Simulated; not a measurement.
# Si2H6O: results and run times by method

Si2H6O has 9 atoms, and is taken here with a charge of −1 and with spin multiplicity 2. A run at the PBE0-D4/def2-TZVPD level (180 basis functions) needed 11 s, on 4 threads of an Intel Xeon Platinum 8259CL (Cascade Lake), building on an earlier run. Every run below took under a minute.

Neighbour distances: Si–O 1.64 Å, Si–H 1.48 to 1.49 Å. Single points, computed with an electronic-structure code. Settings: def2-TZVPD (180 functions); unrestricted; no search from other starts; started from an earlier run. Each one ran with 4 threads of an Intel Xeon Platinum 8259CL (Cascade Lake).

| Method | Energy (hartree) | Wall time |
| --- | --- | --- |
| PBE-D4 | −657.51741 | 6.0 s |
| r²SCAN-D4 | −657.81285 | 7.5 s |
| PBE0-D4 | −657.57486 | 11 s |

No ratio to PBE-D4 is drawn for r²SCAN-D4 or PBE0-D4, because of a start from an earlier run. The highest filled level lies above zero in at least one run, where the extra charge is then held only by the finite basis.

The PBE0-D4 run was launched with `dft run in.yaml --threads 4 --pin off --events-out ev --progress --plain --max-ram 3916MiB`.

Each time is the wall time of a single run on a host shared with other jobs, which makes it rough. The program was a development build of December 2026, and later builds may differ in speed. The results hold for the settings shown, and need not be converged.
